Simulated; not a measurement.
# How long does CCSD(T) take for C2H7GaSi?

C2H7GaSi has 11 atoms, and is taken here as neutral and with spin multiplicity 1. A run at the CCSD(T)/def2-TZVPP level (250 basis functions) took 2.7 min, on 4 threads of an Arm Neoverse V1. Every run below took under five minutes.

Neighbour distances include: Ga–C 2.38 Å, Si–C 1.85 Å, C–C 1.37 Å, Ga–H 1.67 Å. Single points, computed with an electronic-structure code. Each one ran with 4 threads of an Arm Neoverse V1.

| Method | Basis | Energy (hartree) | Correlation energy (hartree) | HOMO–LUMO gap (eV) | Dipole (D) | Wall time | Notes |
| --- | --- | --- | --- | --- | --- | --- | --- |
| PBE-D4 | def2-TZVPP (250 functions) | −2294.20228 | – | 3.31 | 1.02 | 3.0 s | also forces |
| r²SCAN-D4 | def2-TZVPP (250 functions) | −2294.66168 | – | 3.60 | 1.19 | 5.5 s | also forces |
| PBE0-D4 | def2-TZVPP (250 functions) | −2294.27801 | – | 4.90 | – | 3.8 s |  |
| ωB97M-V | def2-TZVPP (250 functions) | −2294.56751 | – | 8.63 | 1.39 | 14 s | also forces |
| ωB97X-V | def2-TZVPP (250 functions) | −2294.49393 | – | 8.80 | – | 9.5 s |  |
| B2PLYP | def2-TZVPP (250 functions) | −2294.18076 | – | – | – | 6.5 s | 16 frozen orbitals |
| MP2 | def2-QZVPP (483 functions) | −2292.98942 | −0.98080 | – | – | 31 s | 16 frozen orbitals |
| CCSD(T) | def2-TZVPP (250 functions) | −2292.73057 | −0.77450 | – | – | 2.7 min | 16 frozen orbitals |

With matching settings and hardware, r²SCAN-D4/def2-TZVPP took about 1.9 times as long as PBE-D4/def2-TZVPP, and ωB97M-V/def2-TZVPP about 4.7 times. No ratio to PBE-D4/def2-TZVPP is drawn for the other higher levels, since the runs differ in settings.

The CCSD(T)/def2-TZVPP run was launched with `dft run in.yaml --threads 4 --pin off --events-out ev --progress --plain --max-ram 10444MiB`.

Times are wall-clock times, each measured once on a shared host, where other jobs can slow it. The times of the program are those of a development build of December 2026. Unless noted, its times include a search for a lower state from other starts. The results hold for the settings shown, and need not be converged.
